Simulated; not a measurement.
# How long does r²SCAN take for Li4RhH4?

The system is a crystal of composition Li4RhH4. A relaxation of cell and atoms at the r²SCAN level (9 atoms, 12×12×12 k mesh) needed 2.5 min, on 1 thread of an Intel Xeon Platinum 8488C (Sapphire Rapids).

Starting cell: 9 atoms, space group I4/m, edges of 4.850 Å, angles of 100.2°, 100.2° and 130.1°, 8.79 Å³ per atom. Relaxations of cell and atoms, computed with an electronic-structure code. Settings: a 12×12×12 k mesh; no spin polarisation.

| Method | Basis | Relaxed volume (Å³/atom) | Gap (eV) | Wall time | Hardware |
| --- | --- | --- | --- | --- | --- |
| PBE | PAW, 420 eV | 8.93 | none | 99 s | 1 thread, Arm Neoverse V2 |
| r²SCAN | PAW, 500 eV | 8.85 | none | 2.5 min | 1 thread, Intel Xeon Platinum 8488C (Sapphire Rapids) |

No cost ratio is given, since the runs differ in hardware and settings.

The r²SCAN run was launched with `dft run input.yaml --threads 1 --pin off --max-ram 2560MiB --backend cpu --events-out ev --progress --plain --runs-dir out`.

Each time is the wall time of a single run on a shared host, where other jobs can slow it. The program was a development build of December 2026, and later builds may differ in speed. The results hold for the settings shown, and need not be converged.
